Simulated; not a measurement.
What PBE and r²SCAN cost for Rb2KNbF6

The system is a crystal of composition Rb2KNbF6. A run at the r²SCAN level (10 atoms, 6×6×6 k mesh) needed 27 min, on 2 threads of an Arm Neoverse N1.

Cell: 10 atoms, space group Fm-3m, edges of 6.582 Å, angles of 60°, 20.16 Å³ per atom. Single points with forces, stress, Bader charges, populations and fields on a grid, run with an electronic-structure code. Settings: plane waves to 500 eV with PAW; a 6×6×6 k mesh; spin-polarised. Hardware for each run: 2 threads of an Arm Neoverse N1.

Method  Gap (eV)  Pressure (GPa)  Largest force (eV/Å)  Net moment (μB)  Wall time
PBE     0.15      −0.7            0.232                 2.00             6.4 min
r²SCAN  0.68      −2.5            0.312                 2.00             27 min

No ratio is drawn from the two times, since the runs differ in settings. The gap is 0.53 eV wider with r²SCAN than with PBE.

The r²SCAN run was launched with:
    dft run input.yaml --threads 2 --pin off --max-ram 4096MiB --backend cpu --events-out ev --progress --plain --runs-dir out

Times are wall-clock times, each measured once on a shared host, where other jobs can slow it. The program was a development build of December 2026, and later builds may differ in speed. With spin, its times can include a search for a lower state. Gaps are read on the k mesh, which can miss the band edges. The results hold for the settings shown, and need not be converged.
